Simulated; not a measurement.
# The cost of calculations on CH3BrClFSi

CH3BrClFSi (SMILES FC([SiH3])(Cl)Br) has 8 atoms, and is taken here as neutral and with spin multiplicity 1. A run at the CCSD(T)/def2-TZVPP level (236 basis functions) took 3.8 min, on 4 threads of an Arm Neoverse V1.

Neighbour distances include: C–Br 1.95 Å, C–Cl 1.77 Å, Si–C 1.92 Å, C–F 1.35 Å. Single points, computed with an electronic-structure code. Each run used 4 threads of an Arm Neoverse V1.

| Method | Basis | Energy (hartree) | Correlation energy (hartree) | HOMO–LUMO gap (eV) | Dipole (D) | Wall time | Notes |
| --- | --- | --- | --- | --- | --- | --- | --- |
| PBE-D4 | def2-TZVPP (236 functions) | −3462.80532 | – | 5.00 | 1.44 | 3.0 s | also forces |
| r²SCAN-D4 | def2-TZVPP (236 functions) | −3463.53225 | – | 5.48 | 1.58 | 6.0 s | also forces |
| PBE0-D4 | def2-TZVPP (236 functions) | −3462.95819 | – | 7.27 | – | 4.2 s |  |
| ωB97M-V | def2-TZVPP (236 functions) | −3463.43511 | – | 11.53 | 1.62 | 15 s | also forces |
| ωB97X-V | def2-TZVPP (236 functions) | −3463.27183 | – | 11.84 | – | 10 s |  |
| B2PLYP | def2-TZVPP (236 functions) | −3462.94102 | – | – | – | 7.0 s | 21 frozen orbitals |
| MP2 | def2-QZVPP (433 functions) | −3461.42307 | −1.39109 | – | – | 30 s | 21 frozen orbitals |
| CCSD(T) | def2-TZVPP (236 functions) | −3461.04421 | −1.08933 | – | – | 3.8 min | 21 frozen orbitals |

With matching settings and hardware, r²SCAN-D4/def2-TZVPP took about 2.0 times as long as PBE-D4/def2-TZVPP, and ωB97M-V/def2-TZVPP about 5.1 times. No ratio to PBE-D4/def2-TZVPP is drawn for the other higher levels, since the runs differ in settings.

The CCSD(T)/def2-TZVPP run was launched with `dft run in.yaml --threads 4 --pin off --events-out ev --progress --plain --max-ram 10444MiB`.

Each time is the wall time of a single run on a host shared with other jobs, which makes it rough. The program was a development build of December 2026, and later builds may differ in speed. Unless noted, its times include a search for a lower state from other starts. The results hold for the settings shown, and need not be converged.
